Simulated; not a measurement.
# Ag3 at 10 levels of theory: results, times and hardware

Ag3 has 3 atoms, and is taken here as neutral and with spin multiplicity 2. A run at the CCSD(T)/def2-TZVP level (120 basis functions) took 70 s, on 4 threads of an Arm Neoverse V1, building on an earlier run. Every run below took under five minutes.

Neighbour distances: Ag–Ag 2.64 to 3.02 Å. Single points, run with an electronic-structure code. Settings: def2-TZVP (120 functions); unrestricted; core potential; started from an earlier run. Each one ran with 4 threads of an Arm Neoverse V1.

| Method | Energy (hartree) | Correlation energy (hartree) | Dipole (D) | Wall time | Notes |
| --- | --- | --- | --- | --- | --- |
| PBE-D4 | −441.05171 | – | – | 2.3 s | no search from other starts |
| revPBE-D4 | −441.19140 | – | – | 2.4 s | no search from other starts |
| r²SCAN-D4 | −441.15209 | – | – | 5.5 s | no search from other starts |
| HF | −438.36803 | – | – | 1.6 s | no search from other starts |
| LC-ωPBE | −441.03444 | – | – | 6.0 s | no search from other starts |
| PBE0-D4 | −440.98716 | – | 0.70 | 11 s | also forces |
| r²SCANh-D4 | −441.10127 | – | – | 6.0 s | no search from other starts |
| PBE-QIDH | −440.59581 | – | – | 7.0 s | no frozen orbitals; no search from other starts |
| RPA@PBE | −440.17237 | −1.87142 | – | 4.5 s | no frozen orbitals; no search from other starts |
| CCSD(T) | −439.75763 | −1.38960 | – | 70 s | no frozen orbitals; no search from other starts |

No ratio to PBE-D4 is drawn for the higher levels, because of different settings or a start from an earlier run.

Neighbour distances at the start: Ag–Ag 2.65 to 3.03 Å. Geometry optimisations, run with an electronic-structure code. Settings: unrestricted; core potential.

| Method | Basis | Energy (hartree) | Dipole (D) | Wall time | Hardware |
| --- | --- | --- | --- | --- | --- |
| PBE-D4 | def2-SVP (93 functions) | −440.93673 | 0.70 | 54 s | 2 threads, Intel Xeon at 2.5 GHz (Skylake/Cascade Lake) |
| r²SCAN-D4 | def2-TZVPP (168 functions) | −441.15406 | 0.84 | 66 s | 4 threads, Arm Neoverse V2 |
| PBE0-D4 | def2-TZVPP (168 functions) | −440.98823 | 0.68 | 33 s | 4 threads, Arm Neoverse V2 |

No ratio to PBE-D4/def2-SVP is drawn for r²SCAN-D4/def2-TZVPP or PBE0-D4/def2-TZVPP, since the runs differ in hardware and settings.

The CCSD(T)/def2-TZVP run was launched with `dft run in.yaml --threads 4 --pin off --events-out ev --progress --plain --max-ram 3916MiB`.

Each time is the wall time of a single run on a shared host, where other jobs can slow it. The program was a development build of December 2026, and later builds may differ in speed. Unless noted, its times include a search for a lower state from other starts. Results belong to these settings; their convergence is not shown here.
